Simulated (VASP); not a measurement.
# The cost of calculations on Li3Tb

The system is a crystal of composition Li3Tb. A run at the r²SCAN level (4 atoms, 4×4×4 shifted k mesh) finished in 5.3 min in VASP, with 1 MPI rank on an Intel Xeon. Every run below took under ten minutes.

Cell: 4 atoms, space group Pm-3m, edges of 4.758 Å, angles of 90°, 26.93 Å³ per atom. Single points, computed with VASP 6.6.1. Settings: a 4×4×4 shifted k mesh; no spin polarisation. Hardware for each run: 1 MPI rank on an Intel Xeon.
- PBE (plane waves to 750 eV with PAW (Li_sv, Tb); also fields on a grid): 73 s; no gap, pressure 0.4 GPa
- r²SCAN (plane waves to 830 eV with PAW (Li_sv, Tb)): 5.3 min; no gap, pressure 0.4 GPa

No cost ratio is given, since the runs differ in settings. The time of r²SCAN includes a first step with PBE, which took 67 s.

Each step of the r²SCAN run was launched with `mpirun -np 1 vasp_std > vasp.out`.

Times are wall-clock times, each measured once on a host shared with other jobs, which makes it rough. The results hold for the settings shown, and need not be converged.
